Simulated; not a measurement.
# The cost of calculations on Si15C16Sb

The system is a supercell of composition Si15C16Sb with a charge of +1 per cell. A run at the HSE06 level (32 atoms, 1×1×1 shifted k mesh) took 7.1 s, on one NVIDIA H100 GPU and 4 threads of an AMD EPYC 7R13 (Zen 3).

Cell: 32 atoms, edges of 6.156, 6.156 and 10.076 Å, angles of 90°, 90° and 120°, 10.33 Å³ per atom. Single points with forces, populations and analysis of states, run with an electronic-structure code. Settings: a 1×1×1 shifted k mesh; no spin polarisation; symmetry off.

| Method | Basis | Gap (eV) | Largest force (eV/Å) | Wall time | Hardware |
| --- | --- | --- | --- | --- | --- |
| r²SCAN | PAW, 500 eV | 4.43 | 0.096 | 8.2 s | 4 threads, AMD EPYC 7R13 (Zen 3) |
| HSE06 | PAW, 420 eV | – | 0.148 | 7.1 s | 1 × NVIDIA H100 + 4 threads, AMD EPYC 7R13 (Zen 3) |

No ratio is drawn from the two times, since the runs differ in hardware and settings. At one k point in this cell, the results of HSE06 may be off.

The HSE06 run was launched with `dft run in.yaml --threads 4 --pin off --max-ram 42750MiB --runs-dir r --events-out ev --progress --plain --backend cuda --devices 0, --max-vram 37GiB`.

Times are wall-clock times, each measured once on a host shared with other jobs, which makes it rough. Other jobs may have used the GPU too. The times of the program are those of a development build of December 2026. Gaps lie between the cell's highest filled and lowest empty level on the k mesh. The 1×1×1 mesh is coarse, and a denser one would cost more. Results belong to these settings; their convergence is not shown here.
